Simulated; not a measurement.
# BeZnO2: results and run times by method

The system is a crystal of composition BeZnO2. A run at the HSE06 level (4 atoms, 9×9×4 k mesh) needed 1.9 min, on 2 threads of an Arm Neoverse V1. Every run below took under five minutes.

Cell: 4 atoms, space group P3m1, edges of 2.933, 2.933 and 4.954 Å, angles of 90°, 90° and 120°, 9.23 Å³ per atom. Single points with forces, stress and bands on a path, run with an electronic-structure code. Settings: no spin polarisation. Each one ran with 2 threads of an Arm Neoverse V1.
- PBE (plane waves to 420 eV with PAW; 12×12×6 mesh): 5.6 s; gap 2.30 eV, pressure 5.8 GPa, largest force 0.237 eV/Å
- r²SCAN (plane waves to 500 eV with PAW; 12×12×6 mesh): 11 s; gap 2.81 eV, pressure 0.0 GPa, largest force 0.004 eV/Å
- HSE06 (plane waves to 420 eV with PAW; 9×9×4 mesh): 1.9 min; gap 4.06 eV, pressure 0.6 GPa, largest force 0.128 eV/Å
- PBE0 (plane waves to 420 eV with PAW; 9×9×4 mesh): 1.9 min; gap 4.79 eV, pressure 0.5 GPa, largest force 0.126 eV/Å

No ratio to PBE is drawn for r²SCAN, HSE06 or PBE0, since the runs differ in settings.

Starting cell: 4 atoms, space group P3m1, edges of 2.966, 2.966 and 5.004 Å, angles of 90°, 90° and 120°, 9.53 Å³ per atom. Relaxation of cell and atoms, computed with an electronic-structure code. Settings: plane waves to 500 eV with PAW; a 12×12×6 k mesh; no spin polarisation. r²SCAN took 40 s on 2 threads of an Arm Neoverse V1. Result: relaxed volume 9.23 Å³/atom, gap 2.81 eV.

The HSE06 run was launched with `dft run input.yaml --threads 2 --pin off --max-ram 2211MiB --backend cpu --events-out ev --progress --plain --runs-dir out`.

Times are wall-clock times, each measured once on a shared host, where other jobs can slow it. The times of the program are those of a development build of December 2026. Gaps are read on the k mesh, which can miss the band edges. The results hold for the settings shown, and need not be converged.
